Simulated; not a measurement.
# InBNH3O: results and run times by method

InBNH3O has 7 atoms, and is taken here as neutral and with spin multiplicity 1. A run at the r²SCAN-D4/def2-SVP level (83 basis functions) finished in 2.2 s, on 2 threads of an Intel Xeon at 2.5 GHz (Skylake/Cascade Lake). Every run below took under ten seconds.

Neighbour distances include: In–O 2.52 Å, In–N 2.21 Å, In–B 2.82 Å, B–O 1.43 Å. Single points, run with an electronic-structure code. Each one ran with 2 threads of an Intel Xeon at 2.5 GHz (Skylake/Cascade Lake).

| Method | Basis | Energy (hartree) | HOMO–LUMO gap (eV) | Wall time | Notes |
| --- | --- | --- | --- | --- | --- |
| r²SCAN-D4 | def2-SVP (83 functions) | −346.74205 | 3.87 | 2.2 s | no search from other starts; core potential |
| HF | STO-3G (45 functions) | −5836.66493 | – | 0.96 s |  |

No ratio is drawn from the two times, since the runs differ in settings.

The r²SCAN-D4/def2-SVP run was launched with `dft run input.yaml --threads 2 --pin off --max-ram 4350MiB --events-out events.jsonl --progress --plain --runs-dir runs`.

Times are wall-clock times, each measured once on a host shared with other jobs, which makes it rough. The program was a development build of December 2026, and later builds may differ in speed. Unless noted, its times include a search for a lower state from other starts. The results hold for the settings shown, and need not be converged.
